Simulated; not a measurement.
# Timings for Ge3H8O10: PBE and PBE0

Ge3H8O10 has 21 atoms, and is taken here with a charge of +1 and with spin multiplicity 2. A run at the PBE0-D4/def2-SVP level (276 basis functions) needed 99 s, on 4 threads of an Intel Xeon at 2.5 GHz. Every run below took under five minutes.

Neighbour distances: Ge–O 1.65 to 2.17 Å, O–O 1.46 to 1.57 Å, Ge–H 1.53 Å, O–H 0.98 to 1.01 Å. Single points, computed with an electronic-structure code. Settings: def2-SVP (276 functions); unrestricted; no search from other starts. Hardware for each run: 4 threads of an Intel Xeon at 2.5 GHz.
- PBE-D4 (started from an earlier run): 36 s; energy −6984.66883 hartree
- PBE0-D4: 99 s; energy −6984.74135 hartree

No ratio is drawn from the two times, since the runs differ in settings.

The PBE0-D4 run was launched with `dft run in.yaml --threads 4 --pin off --events-out ev --progress --plain --max-ram 6963MiB`.

Each time is the wall time of a single run on a shared host, where other jobs can slow it. The program was a development build of December 2026, and later builds may differ in speed. The results hold for the settings shown, and need not be converged.
